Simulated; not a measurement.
How long does r²SCAN take for NiBr2?

The system is a crystal of composition NiBr2. A relaxation of cell and atoms at the r²SCAN level (3 atoms, 9×9×9 k mesh) finished in 3.6 min, on 1 thread of an Arm Neoverse V2. Every run below took under five minutes.

Starting cell: 3 atoms, space group R-3m, edges of 6.870 Å, angles of 30.9°, 25.35 Å³ per atom. Relaxations of cell and atoms, computed with an electronic-structure code. Further output: populations. Settings: a 9×9×9 k mesh; spin-polarised. Each run used 1 thread of an Arm Neoverse V2.

Method      Basis        Relaxed volume (Å³/atom)  Gap (eV)  Net moment (μB)  Wall time
PBE-D3(BJ)  PAW, 420 eV  23.19                     0.64      2.00             2.0 min
r²SCAN      PAW, 500 eV  24.84                     1.75      2.00             3.6 min

No cost ratio is given, since the runs differ in settings.

The r²SCAN run was launched with:
    dft run input.yaml --threads 1 --pin off --max-ram 2560MiB --backend cpu --events-out ev --progress --plain --runs-dir out

Each time is the wall time of a single run on a host shared with other jobs, which makes it rough. The program was a development build of December 2026, and later builds may differ in speed. With spin, its times can include a search for a lower state. Gaps are read on the k mesh, which can miss the band edges. Some runs may not have reached the lowest state. The results hold for the settings shown, and need not be converged.
